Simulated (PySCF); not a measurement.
Timings for C4H6FN: BHandHLYP and PBE0

C4H6FN (SMILES N=C1CC(F)C1) has 12 atoms, and is taken here as neutral and with spin multiplicity 1. A TDDFT calculation at the PBE0/def2-SVPD level (171 basis functions) finished in 23 s in PySCF, on 1 thread of an Arm Neoverse V2. Every run below took under a minute.

Neighbour distances include: C–F 1.37 Å, C–N 1.25 Å, C–C 1.50 to 1.54 Å, N–H 1.02 Å. TDDFT calculations with polarisability and fields on a grid, run with PySCF 2.14.0 (with in-house routines). Settings: density fitting.

Method     Basis                         Lowest singlet excitation (eV)  HOMO–LUMO gap (eV)  Wall time  Hardware                                        Notes
BHandHLYP  aug-pcSseg-1 (210 functions)  5.43                            8.94                22 s       1 thread, Intel Xeon Platinum 8375C (Ice Lake)  3 singlets and 5 triplets; Tamm–Dancoff
PBE0       def2-SVPD (171 functions)     5.05                            6.96                23 s       1 thread, Arm Neoverse V2                       6 singlets and 2 triplets

No cost ratio is given, since the runs differ in hardware and settings.

Times are wall-clock times, each measured once on a shared host, where other jobs can slow it. Results belong to these settings; their convergence is not shown here.
